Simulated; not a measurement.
# The cost of calculations on Rb2CuBiI6

The system is a crystal of composition Rb2CuBiI6. A run at the r²SCAN level (10 atoms, 4×4×4 k mesh) took 1.9 min, on 2 threads of an Intel Xeon at 2.5 GHz (Skylake/Cascade Lake).

Cell: 10 atoms, space group Fm-3m, edges of 8.408 Å, angles of 60°, 42.04 Å³ per atom. Single points with forces, stress, Bader charges and fields on a grid, run with an electronic-structure code. Settings: plane waves to 500 eV with PAW; a 4×4×4 k mesh; no spin polarisation. Each one ran with 2 threads of an Intel Xeon at 2.5 GHz (Skylake/Cascade Lake).
- PBE: 89 s; gap 0.31 eV, pressure 0.1 GPa, largest force 0.003 eV/Å
- r²SCAN: 1.9 min; gap 0.53 eV, pressure −0.4 GPa, largest force 0.070 eV/Å

No ratio is drawn from the two times, since the runs differ in settings. The gap is 0.22 eV wider with r²SCAN than with PBE.

The r²SCAN run was launched with `dft run input.yaml --threads 2 --pin off --max-ram 4096MiB --backend cpu --events-out ev --progress --plain --runs-dir out`.

Each time is the wall time of a single run on a shared host, where other jobs can slow it. The times of the program are those of a development build of December 2026. Gaps are read on the k mesh, which can miss the band edges. Results belong to these settings; their convergence is not shown here.
